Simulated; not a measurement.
# C6H9BS at 3 levels of theory: results, times and hardware

C6H9BS (SMILES BC1=CCCC(S)=C1) has 17 atoms, and is taken here as neutral and with spin multiplicity 1. A run at the CCSD(T)/def2-SVP level (161 basis functions) needed 1.8 min, on 2 threads of an Arm Neoverse V2.

Neighbour distances include: C–S 1.77 Å, C–C 1.36 to 1.54 Å, B–C 1.54 Å, S–H 1.36 Å. Single points, run with an electronic-structure code. Each one ran with 2 threads of an Arm Neoverse V2.
- MP2 (def2-TZVPP, 385 functions; 12 frozen orbitals): 35 s; energy −655.96465 hartree, correlation energy −1.24685 hartree
- CCSD(T) (def2-SVP, 161 functions; 12 frozen orbitals): 1.8 min; energy −655.43958 hartree, correlation energy −1.13683 hartree

No ratio is drawn from the two times, since the runs differ in settings.

Another geometry was used too. Neighbour distances include: C–S 1.77 Å, C–C 1.34 to 1.53 Å, B–C 1.54 Å, S–H 1.33 Å. Single point, computed with an electronic-structure code. Settings: def2-SVP (161 functions); no search from other starts. r²SCAN-D4 took 5.1 s on 2 threads of an Arm Neoverse V2. Result: energy −656.54811 hartree, HOMO–LUMO gap 2.45 eV.

The CCSD(T)/def2-SVP run was launched with `dft run input.yaml --threads 2 --pin off --max-ram 5220MiB --events-out events.jsonl --progress --plain --runs-dir runs`.

Each time is the wall time of a single run on a shared host, where other jobs can slow it. The times of the program are those of a development build of December 2026. Unless noted, its times include a search for a lower state from other starts. Results belong to these settings; their convergence is not shown here.
